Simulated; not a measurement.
# Timings for CH7FOSi3: r²SCAN, CCSD(T) and more

CH7FOSi3 (SMILES O=C[SiH]([SiH3])[SiH2]F) has 13 atoms, and is taken here as neutral and with spin multiplicity 1. A run at the CCSD(T)/def2-SVP level (131 basis functions) finished in 20 s, on 2 threads of an Intel Xeon Platinum 8259CL (Cascade Lake). Every run below took under a minute.

Neighbour distances include: Si–Si 2.36 Å, Si–F 1.64 Å, Si–C 1.95 Å, C–O 1.21 Å. Single points, run with an electronic-structure code. Hardware for each run: 2 threads of an Intel Xeon Platinum 8259CL (Cascade Lake).
- PBE0 (def2-SVPD, 194 functions; also forces): 9.9 s; energy −1084.87564 hartree, HOMO–LUMO gap 5.33 eV, dipole 2.18 D
- MP2 (def2-TZVPP, 317 functions; 18 frozen orbitals): 15 s; energy −1084.20352 hartree, correlation energy −1.00140 hartree
- CCSD(T) (def2-SVP, 131 functions; 18 frozen orbitals): 20 s; energy −1083.50249 hartree, correlation energy −0.87907 hartree

No ratio to PBE0/def2-SVPD is drawn for MP2/def2-TZVPP or CCSD(T)/def2-SVP, since the runs differ in settings.

Another geometry was used too. Neighbour distances include: Si–Si 2.32 to 2.34 Å, Si–F 1.62 Å, Si–C 1.92 Å, C–O 1.21 Å. Single point, run with an electronic-structure code. Settings: def2-SVP (131 functions); no search from other starts. r²SCAN-D4 took 2.8 s on 2 threads of an Intel Xeon Platinum 8259CL (Cascade Lake). Result: energy −1085.25037 hartree, HOMO–LUMO gap 3.18 eV.

The CCSD(T)/def2-SVP run was launched with `dft run input.yaml --threads 2 --pin off --max-ram 5220MiB --events-out events.jsonl --progress --plain --runs-dir runs`.

Each time is the wall time of a single run on a host shared with other jobs, which makes it rough. The times of the program are those of a development build of December 2026. Unless noted, its times include a search for a lower state from other starts. Results belong to these settings; their convergence is not shown here.
